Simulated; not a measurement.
# The cost of calculations on C4H5NOS

C4H5NOS (SMILES Oc1c[nH]cc1S) has 12 atoms, and is taken here as neutral and with spin multiplicity 1. A run at the CCSD(T)/def2-SVP level (127 basis functions) took 45 s, on 2 threads of an Intel Xeon at 2.5 GHz (Skylake/Cascade Lake). Every run below took under a minute.

Neighbour distances include: C–S 1.77 Å, C–O 1.36 Å, C–N 1.38 Å, C–C 1.40 to 1.43 Å. Single points, computed with an electronic-structure code. Each one ran with 2 threads of an Intel Xeon at 2.5 GHz (Skylake/Cascade Lake).

| Method | Basis | Energy (hartree) | Correlation energy (hartree) | HOMO–LUMO gap (eV) | Dipole (D) | Wall time | Notes |
| --- | --- | --- | --- | --- | --- | --- | --- |
| PBE0 | def2-SVPD (190 functions) | −682.81051 | – | 6.02 | 3.98 | 17 s | also forces |
| MP2 | def2-TZVPP (298 functions) | −682.56279 | −1.25580 | – | – | 33 s | 11 frozen orbitals |
| CCSD(T) | def2-SVP (127 functions) | −681.93303 | −1.08780 | – | – | 45 s | 11 frozen orbitals |

No ratio to PBE0/def2-SVPD is drawn for MP2/def2-TZVPP or CCSD(T)/def2-SVP, since the runs differ in settings.

Another geometry was used too. Neighbour distances include: C–S 1.76 Å, C–O 1.36 Å, C–N 1.36 to 1.37 Å, C–C 1.37 to 1.42 Å. Single point, run with an electronic-structure code. Settings: def2-SVP (127 functions); no search from other starts. r²SCAN-D4 took 4.8 s on 2 threads of an Intel Xeon at 2.5 GHz (Skylake/Cascade Lake). Result: energy −683.05960 hartree, HOMO–LUMO gap 5.00 eV.

The CCSD(T)/def2-SVP run was launched with `dft run input.yaml --threads 2 --pin off --max-ram 5220MiB --events-out events.jsonl --progress --plain --runs-dir runs`.

Times are wall-clock times, each measured once on a shared host, where other jobs can slow it. The program was a development build of December 2026, and later builds may differ in speed. Unless noted, its times include a search for a lower state from other starts. The results hold for the settings shown, and need not be converged.
